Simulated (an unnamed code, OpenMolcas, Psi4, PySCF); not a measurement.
# CH3BFN at 20 levels of theory: results, times and hardware

CH3BFN (SMILES BN=CF) has 7 atoms, and is taken here as neutral and with spin multiplicity 1. A run at the CCSD(T)/def2-TZVPP level (166 basis functions) took 35 s in the unnamed code, on 2 threads of an Arm Neoverse V1.

Neighbour distances include: C–F 1.34 Å, C–N 1.22 Å, B–N 1.36 Å, C–H 1.09 Å. Single points, computed with the unnamed code.

| Method | Basis | Energy (hartree) | Correlation energy (hartree) | HOMO–LUMO gap (eV) | Dipole (D) | Wall time | Hardware | Notes |
| --- | --- | --- | --- | --- | --- | --- | --- | --- |
| LDA | def2-TZVPP (166 functions) | −217.71520 | – | 5.53 | – | 0.90 s | 2 threads, Arm Neoverse V1 |  |
| BLYP-D4 | def2-TZVPP (166 functions) | −219.40765 | – | 5.69 | – | 1.5 s | 2 threads, Arm Neoverse V1 |  |
| B97M-V | def2-TZVPP (166 functions) | −219.40821 | – | 6.28 | – | 7.0 s | 2 threads, Arm Neoverse V1 |  |
| r²SCAN-D4 | def2-TZVPP (166 functions) | −219.33117 | – | 6.17 | 1.52 | 3.5 s | 2 threads, Arm Neoverse V1 | also forces |
| HF | aug-cc-pVDZ (119 functions) | −218.20900 | – | 12.61 | – | 5.7 s | 1 thread, Intel Xeon Platinum 8259CL (Cascade Lake) |  |
| HSE06-D4 | def2-TZVPP (166 functions) | −219.19078 | – | 7.28 | – | 2.2 s | 2 threads, Arm Neoverse V1 |  |
| PBE0-D4 | def2-TZVPP (166 functions) | −219.20163 | – | 8.07 | – | 1.9 s | 2 threads, Arm Neoverse V1 |  |
| r²SCAN0-D4 | def2-TZVPP (166 functions) | −219.30092 | – | 8.39 | – | 3.6 s | 2 threads, Arm Neoverse V1 |  |
| B2PLYP | def2-TZVPP (166 functions) | −219.28861 | – | – | – | 3.3 s | 2 threads, Arm Neoverse V1 | 4 frozen orbitals |
| MP2 | def2-QZVPP (318 functions) | −219.04428 | −0.75827 | – | – | 12 s | 2 threads, Arm Neoverse V1 | 4 frozen orbitals |
| RPA@PBE | def2-TZVPP (166 functions) | −219.35054 | −1.12288 | – | – | 3.4 s | 2 threads, Arm Neoverse V1 | 4 frozen orbitals |
| CCSD(T) | def2-TZVPP (166 functions) | −219.02904 | −0.75289 | – | – | 35 s | 2 threads, Arm Neoverse V1 | 4 frozen orbitals |

At the same numerical settings on the same kind of machine, B2PLYP/def2-TZVPP took about 2.2 times as long as BLYP-D4/def2-TZVPP, RPA@PBE/def2-TZVPP about 2.2 times and CCSD(T)/def2-TZVPP about 23 times. No ratio to BLYP-D4/def2-TZVPP is drawn for r²SCAN-D4/def2-TZVPP or MP2/def2-QZVPP, since the runs differ in settings.

The geometry is the same as above. Single points, run with Psi4 1.11. Settings: aug-cc-pVDZ (119 functions).

| Method | Energy (hartree) | Correlation energy (hartree) | HOMO–LUMO gap (eV) | Dipole (D) | Hardware | Notes |
| --- | --- | --- | --- | --- | --- | --- |
| PBE | −219.12668 | – | 5.61 | 1.48 | 1 thread, AMD EPYC 7R43 (Zen 3) |  |
| r²SCAN | −219.26277 | – | 6.13 | 1.49 | 1 thread, Intel Xeon 6975P-C (Granite Rapids) | also forces |
| HF | −218.20900 | – | 12.61 | 1.66 | 1 thread, Intel Xeon 6975P-C (Granite Rapids) |  |
| HSE06 | −219.15397 | – | 7.20 | 1.52 | 1 thread, AMD EPYC 7R43 (Zen 3) | also forces |
| DSD-PBEP86 | −218.96878 | – | – | – | 1 thread, Intel Xeon 6975P-C (Granite Rapids) | 4 frozen orbitals; density fitting for correlation |
| MP2 | −218.79912 | −0.59012 | – | – | 1 thread, Intel Xeon 6975P-C (Granite Rapids) | 4 frozen orbitals |
| MP3 | −218.81682 | −0.60782 | – | – | 1 thread, Intel Xeon 6975P-C (Granite Rapids) | 4 frozen orbitals |
| CCSD | −218.82617 | −0.61717 | – | – | 1 thread, Intel Xeon 6975P-C (Granite Rapids) | 4 frozen orbitals |

MP2 gives 96 % of the correlation energy of CCSD.

The geometry is the same as above. Single points, computed with OpenMolcas 26.06. Settings: aug-cc-pVDZ (119 functions). Hardware for each run: 1 thread of an Arm Neoverse V1.

| Method | Energy (hartree) | Correlation energy (hartree) | HOMO–LUMO gap (eV) | Dipole (D) | Notes |
| --- | --- | --- | --- | --- | --- |
| PBE | −219.12668 | – | 5.61 | 1.48 | also forces |
| r²SCAN | −219.26277 | – | 6.13 | 1.49 | also forces |
| HF | −218.20900 | – | 12.61 | 1.66 | also forces |
| B3LYP | −219.38478 | – | 7.51 | 1.52 | also forces |
| B2PLYP | −219.18636 | – | – | – | 4 frozen orbitals |
| MP2 | −218.79912 | −0.59012 | – | – | 4 frozen orbitals |
| CCSD(T) | −218.84765 | −0.63865 | – | – | 4 frozen orbitals; Cholesky decomposition |

The geometry is the same as above. Single points, run with PySCF 2.14.0. Hardware for each run: 1 thread of an Arm Neoverse V1.

| Method | Basis | Energy (hartree) | Correlation energy (hartree) | HOMO–LUMO gap (eV) | Dipole (D) | Notes |
| --- | --- | --- | --- | --- | --- | --- |
| PBE | 6-311G** (90 functions) | −219.15905 | – | 5.71 | 1.58 | also forces |
| TPSSh | 6-311G** (90 functions) | −219.42001 | – | 6.96 | 1.62 | also forces |
| CCSD(T) | cc-pVDZ (71 functions) | −218.80166 | −0.60583 | – | – | 4 frozen orbitals |

The CCSD(T)/def2-TZVPP run was launched with `dft run in.yaml --threads 2 --pin off --events-out ev --progress --plain --max-ram 4352MiB`.

Each time is the wall time of a single run on a shared host, where other jobs can slow it. The unnamed code was a development build of December 2026, and later builds may differ in speed. Unless noted, its times include a search for a lower state from other starts. The results hold for the settings shown, and need not be converged.
